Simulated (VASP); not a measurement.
ScSi23HO48 at 2 levels of theory: results, times and hardware

The system is a supercell of composition ScSi23HO48 with a charge of +1 per cell. A run at the r²SCAN level (73 atoms, 1×1×1 k mesh) took 14 min in VASP, on one NVIDIA H100 GPU and 4 MPI ranks on an AMD EPYC 7R13 (Zen 3).

Cell: 73 atoms, edges of 10.042, 10.042 and 11.019 Å, angles of 90°, 90° and 120°, 13.18 Å³ per atom. Single points with forces, stress and populations, computed with VASP 6.6.1. Settings: a 1×1×1 k mesh; spin-polarised; total moment held.

Method  Basis                          Largest force (eV/Å)  Net moment (μB)  Wall time  Hardware
PBE     PAW (H, O, Sc_sv, Si), 520 eV  0.067                 1.00             2.9 min    1 × NVIDIA H100 + 1 MPI rank, AMD EPYC 7R13 (Zen 3)
r²SCAN  PAW (H, O, Sc_sv, Si), 580 eV  0.398                 1.00             14 min     1 × NVIDIA H100 + 4 MPI ranks, AMD EPYC 7R13 (Zen 3)

No ratio is drawn from the two times, since the runs differ in hardware and settings. The time of r²SCAN includes a first step with PBE, which took 7.9 min. A busy host probably lengthened the run of PBE.

Each step of the r²SCAN run was launched with:
    mpirun -np 4 vasp_gam > vasp.out

Each time is the wall time of a single run on a shared host, where other jobs can slow it. Other jobs may have used the GPU too. The 1×1×1 mesh is coarse, and a denser one would cost more. The results hold for the settings shown, and need not be converged.
